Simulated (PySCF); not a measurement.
# The cost of calculations on C6H8

C6H8 (SMILES C=C(C)C1=CC1) has 14 atoms, and is taken here as neutral and with spin multiplicity 1. An NMR calculation at the PBE0/cc-pVDZ level (124 basis functions) needed 9.1 s in PySCF, on 1 thread of an Arm Neoverse V1. Every run below took under a minute.

Neighbour distances: C–C 1.31 to 1.50 Å, C–H 1.06 to 1.09 Å. NMR calculations, run with PySCF 2.14.0 (with in-house routines). Settings: density fitting.
- BHandHLYP (pcSseg-1, 142 functions; also field gradients): 11 s on 1 thread of an Arm Neoverse V2; mean C shielding 95.8 ppm, mean H shielding 28.48 ppm, HOMO–LUMO gap 7.52 eV
- PBE0 (cc-pVDZ, 124 functions): 9.1 s on 1 thread of an Arm Neoverse V1; mean C shielding 112.7 ppm, mean H shielding 28.46 ppm, HOMO–LUMO gap 5.62 eV

No ratio is drawn from the two times, since the runs differ in hardware and settings.

Times are wall-clock times, each measured once on a host shared with other jobs, which makes it rough. The results hold for the settings shown, and need not be converged.
